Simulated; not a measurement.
# C6H7NS at 4 levels of theory: results, times and hardware

C6H7NS (SMILES Nc1ccccc1S) has 15 atoms, and is taken here as neutral and with spin multiplicity 1. A run at the CCSD(T)/def2-SVP level (151 basis functions) finished in 40 s, on 4 threads of an Arm Neoverse V1.

Neighbour distances include: C–S 1.80 Å, C–N 1.38 Å, C–C 1.39 to 1.42 Å, S–H 1.36 Å. Single points, computed with an electronic-structure code. Each one ran with 4 threads of an Arm Neoverse V1.
- PBE0 (def2-SVPD, 223 functions; also forces): 7.2 s; energy −685.01639 hartree, HOMO–LUMO gap 5.61 eV, dipole 1.74 D
- MP2 (def2-TZVPP, 357 functions; 12 frozen orbitals): 13 s; energy −684.71688 hartree, correlation energy −1.33686 hartree
- CCSD(T) (def2-SVP, 151 functions; 12 frozen orbitals): 40 s; energy −684.11278 hartree, correlation energy −1.18435 hartree

No ratio to PBE0/def2-SVPD is drawn for MP2/def2-TZVPP or CCSD(T)/def2-SVP, since the runs differ in settings.

Another geometry was used too. Neighbour distances include: C–S 1.79 Å, C–N 1.38 Å, C–C 1.38 to 1.40 Å, S–H 1.33 Å. Single point, computed with an electronic-structure code. Settings: def2-SVP (151 functions); no search from other starts. r²SCAN-D4 took 2.3 s on 4 threads of an Arm Neoverse V1. Result: energy −685.27767 hartree.

The CCSD(T)/def2-SVP run was launched with `dft run input.yaml --threads 4 --pin off --max-ram 7830MiB --events-out events.jsonl --progress --plain --runs-dir runs`.

Each time is the wall time of a single run on a host shared with other jobs, which makes it rough. The times of the program are those of a development build of December 2026. Unless noted, its times include a search for a lower state from other starts. The results hold for the settings shown, and need not be converged.
